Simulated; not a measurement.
# BGeSiH7S at 3 levels of theory: results, times and hardware

BGeSiH7S (SMILES B[SiH2][GeH2][SH]) has 11 atoms, and is taken here as neutral and with spin multiplicity 1. A run at the CCSD(T)/def2-SVP level (117 basis functions) needed 27 s, on 2 threads of an AMD EPYC (Zen 3). Every run below took under a minute.

Neighbour distances include: Ge–S 2.26 Å, Ge–Si 2.43 Å, B–Si 2.00 Å, Ge–H 1.54 to 1.55 Å. Single points, run with an electronic-structure code. Each run used 2 threads of an AMD EPYC (Zen 3).

| Method | Basis | Energy (hartree) | Correlation energy (hartree) | Wall time | Notes |
| --- | --- | --- | --- | --- | --- |
| MP2 | def2-TZVPP (261 functions) | −2791.27684 | −0.66244 | 20 s | 20 frozen orbitals |
| CCSD(T) | def2-SVP (117 functions) | −2790.70316 | −0.62372 | 27 s | 20 frozen orbitals |

No cost ratio is given, since the runs differ in settings.

Another geometry was used too. Neighbour distances include: Ge–S 2.22 Å, Ge–Si 2.40 Å, B–Si 1.93 Å, Ge–H 1.52 to 1.53 Å. Single point, computed with an electronic-structure code. Settings: def2-SVP (117 functions); no search from other starts. r²SCAN-D4 took 4.8 s on 2 threads of an AMD EPYC (Zen 3). Result: energy −2793.14729 hartree, HOMO–LUMO gap 2.61 eV.

The CCSD(T)/def2-SVP run was launched with `dft run input.yaml --threads 2 --pin off --max-ram 5220MiB --events-out events.jsonl --progress --plain --runs-dir runs`.

Times are wall-clock times, each measured once on a host shared with other jobs, which makes it rough. The program was a development build of December 2026, and later builds may differ in speed. Unless noted, its times include a search for a lower state from other starts. The results hold for the settings shown, and need not be converged.
